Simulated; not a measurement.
# The cost of calculations on Ge2N

Ge2N has 3 atoms, and is taken here as neutral and with spin multiplicity 2. A geometry optimisation at the PBE0/def2-TZVP level (127 basis functions) finished in 4.6 min, on 1 thread of an Arm Neoverse V2. Every run below took under five minutes.

Neighbour distances at the start: Ge–Ge 2.37 Å, Ge–N 1.64 Å. Geometry optimisation, computed with an electronic-structure code. Settings: def2-TZVP (127 functions); unrestricted. PBE0 took 4.6 min on 1 thread of an Arm Neoverse V2. Result: energy −4208.05697 hartree, dipole 4.58 D.

⟨S²⟩ of the unrestricted determinant reaches 1.24, against 0.75 for a pure spin state.

Another geometry was used too. Neighbour distances: Ge–Ge 2.36 Å, Ge–N 1.76 Å. Single point, run with an electronic-structure code. Settings: cc-pVDZ (68 functions); unrestricted. HF took 13 s on 1 thread of an Arm Neoverse V2. Result: energy −4205.02169 hartree.

⟨S²⟩ of the unrestricted determinant reaches 2.12, against 0.75 for a pure spin state.

The PBE0/def2-TZVP run was launched with `dft run in.yaml --threads 1 --pin off --events-out ev --progress --plain --max-ram 2176MiB`.

Each time is the wall time of a single run on a host shared with other jobs, which makes it rough. The program was a development build of December 2026, and later builds may differ in speed. Unless noted, its times include a search for a lower state from other starts. Results belong to these settings; their convergence is not shown here.
